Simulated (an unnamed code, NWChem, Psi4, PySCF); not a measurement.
# Timings for C2H4Br2: PBE, CCSD(T) and more

C2H4Br2 (SMILES BrCCBr) has 8 atoms, and is taken here as neutral and with spin multiplicity 3, which need not be its ground state. A run at the CCSD(T)/def2-SVP level (112 basis functions) needed 7.4 min in the unnamed code, on 1 thread of an Intel Xeon Platinum 8259CL (Cascade Lake).

Neighbour distances: C–Br 1.94 Å, C–C 1.50 Å, C–H 1.09 Å. Single points, run with the unnamed code. Settings: def2-SVP (112 functions); unrestricted. Each run used 1 thread of an Intel Xeon Platinum 8259CL (Cascade Lake).

| Method | Energy (hartree) | Correlation energy (hartree) | Wall time | Notes |
| --- | --- | --- | --- | --- |
| BLYP | −5226.04915 | – | 48 s |  |
| PBE | −5225.17038 | – | 47 s |  |
| r²SCAN | −5225.97840 | – | 2.9 min |  |
| HF | −5221.99948 | – | 81 s |  |
| B3LYP | −5226.09337 | – | 1.8 min |  |
| PBE0 | −5225.34886 | – | 73 s |  |
| ωB97X | −5226.07043 | – | 3.4 min |  |
| MP2 | −5222.72786 | −0.72839 | 96 s | 20 frozen orbitals |
| CCSD(T) | −5222.77905 | −0.77957 | 7.4 min | 20 frozen orbitals |

No ratio to PBE is drawn for the higher levels, because of different settings or searches for a lower state. MP2 gives 93 % of the correlation energy of CCSD(T).

The geometry is the same as above. Single points, computed with Psi4 1.11. Settings: def2-SVP (112 functions); unrestricted.

| Method | Energy (hartree) | Correlation energy (hartree) | Dipole (D) | Notes |
| --- | --- | --- | --- | --- |
| revPBE | −5225.58745 | – | 1.31 |  |
| r²SCAN | −5225.97816 | – | 1.51 |  |
| HF | −5221.93182 | – | 1.58 | also forces |
| ωB97X-V | −5225.51250 | – | 1.43 |  |
| B2PLYP | −5225.13197 | – | – | 20 frozen orbitals; density fitting for correlation |
| MP2 | −5222.71654 | −0.78471 | – | 20 frozen orbitals |
| MP3 | −5222.73092 | −0.79910 | – | 20 frozen orbitals |

No ratio to revPBE is drawn for the higher levels, because of different hardware or settings or possibly different loads on the hosts.

The geometry is the same as above. Single points, computed with PySCF 2.14.0. Settings: def2-SVP (112 functions); unrestricted. Each one ran with 1 thread of an Arm Neoverse V2.

| Method | Energy (hartree) | Dipole (D) | Notes |
| --- | --- | --- | --- |
| BLYP | −5226.04915 | 1.18 |  |
| PBE0 | −5225.34237 | 1.41 |  |
| B2PLYP | −5225.13198 | – | 20 frozen orbitals |

The geometry is the same as above. Single points, computed with NWChem 7.3.0. Settings: def2-SVP (112 functions); unrestricted.

| Method | Energy (hartree) | Correlation energy (hartree) | Dipole (D) | Notes |
| --- | --- | --- | --- | --- |
| r²SCAN | −5225.97821 | – | 1.51 |  |
| CAM-B3LYP | −5226.21560 | – | 1.34 |  |
| B2PLYP | −5225.13198 | – | – | 20 frozen orbitals |
| MP2 | −5222.72786 | −0.72839 | – | 20 frozen orbitals |

The CCSD(T) run was launched with `dft run molecule.yaml --threads 1 --pin off --max-ram 3480MiB --events-out events.jsonl --progress --plain --runs-dir runs`.

Times are wall-clock times, each measured once on a shared host, where other jobs can slow it. The unnamed code was a development build of December 2026, and later builds may differ in speed. Unless noted, its times include a search for a lower state from other starts. The results hold for the settings shown, and need not be converged.
